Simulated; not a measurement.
C4H7BN2O2 at 3 levels of theory: results, times and hardware

C4H7BN2O2 (SMILES Nc1cc[nH]c1B(O)O) has 16 atoms, and is taken here as neutral and with spin multiplicity 1. A run at the CCSD(T)/def2-SVP level (161 basis functions) needed 53 s, on 4 threads of an Arm Neoverse V2. Every run below took under a minute.

Neighbour distances include: C–N 1.35 to 1.39 Å, B–O 1.38 Å, C–C 1.39 to 1.42 Å, B–C 1.52 Å. Single points, computed with an electronic-structure code. Hardware for each run: 4 threads of an Arm Neoverse V2.

Method   Basis                       Energy (hartree)  Correlation energy (hartree)  Wall time  Notes
MP2      def2-TZVPP (377 functions)  −440.76902        −1.62159                      9.9 s      9 frozen orbitals
CCSD(T)  def2-SVP (161 functions)    −440.03817        −1.39718                      53 s       9 frozen orbitals

No ratio is drawn from the two times, since the runs differ in settings.

Another geometry was used too. Neighbour distances include: C–N 1.35 to 1.38 Å, B–O 1.37 Å, C–C 1.37 to 1.41 Å, B–C 1.53 Å. Single point, run with an electronic-structure code. Settings: def2-SVP (161 functions); no search from other starts. r²SCAN-D4 took 1.9 s on 4 threads of an Arm Neoverse V2. Result: energy −440.99793 hartree.

The CCSD(T)/def2-SVP run was launched with:
    dft run input.yaml --threads 4 --pin off --max-ram 7830MiB --events-out events.jsonl --progress --plain --runs-dir runs

Times are wall-clock times, each measured once on a host shared with other jobs, which makes it rough. The times of the program are those of a development build of December 2026. Unless noted, its times include a search for a lower state from other starts. The results hold for the settings shown, and need not be converged.
